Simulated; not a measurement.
# C2H8BGaO: results and run times by method

C2H8BGaO has 13 atoms, and is taken here as neutral and with spin multiplicity 1. A run at the CCSD(T)/def2-TZVPP level (284 basis functions) needed 12 s, on one NVIDIA H100 GPU and 2 threads of an AMD EPYC 7R13 (Zen 3). Every run below took under a minute.

Neighbour distances include: Ga–O 1.97 Å, C–O 1.26 Å, C–C 1.48 Å, B–C 1.58 Å. Single points, computed with an electronic-structure code. Hardware for each run: one NVIDIA H100 GPU and 2 threads of an AMD EPYC 7R13 (Zen 3).

| Method | Basis | Energy (hartree) | Correlation energy (hartree) | HOMO–LUMO gap (eV) | Dipole (D) | Wall time | Notes |
| --- | --- | --- | --- | --- | --- | --- | --- |
| PBE-D4 | def2-TZVPP (284 functions) | −2105.50065 | – | 4.20 | 1.68 | 3.6 s | also forces |
| r²SCAN-D4 | def2-TZVPP (284 functions) | −2105.91272 | – | 4.72 | 1.74 | 3.6 s | also forces |
| PBE0-D4 | def2-TZVPP (284 functions) | −2105.55943 | – | 6.77 | – | 3.1 s |  |
| ωB97M-V | def2-TZVPP (284 functions) | −2105.82812 | – | 11.39 | 1.76 | 9.5 s | also forces |
| ωB97X-V | def2-TZVPP (284 functions) | −2105.79401 | – | 11.58 | – | 8.5 s |  |
| B2PLYP | def2-TZVPP (284 functions) | −2105.50197 | – | – | – | 4.4 s | 13 frozen orbitals |
| MP2 | def2-QZVPP (557 functions) | −2104.52282 | −1.21881 | – | – | 9.5 s | 13 frozen orbitals |
| CCSD(T) | def2-TZVPP (284 functions) | −2104.26009 | −1.00514 | – | – | 12 s | 13 frozen orbitals |

No ratio to PBE-D4/def2-TZVPP is drawn for the higher levels, because of different settings or a GPU on a shared host. A busy host probably lengthened several of these runs.

The CCSD(T)/def2-TZVPP run was launched with `dft run in.yaml --threads 2 --pin off --events-out ev --progress --plain --max-ram 22528MiB --backend cuda --devices 0, --max-vram 18GiB`.

Times are wall-clock times, each measured once on a shared host, where other jobs can slow it. Other jobs may have used the GPU too. The program was a development build of December 2026, and later builds may differ in speed. Unless noted, its times include a search for a lower state from other starts. The results hold for the settings shown, and need not be converged.
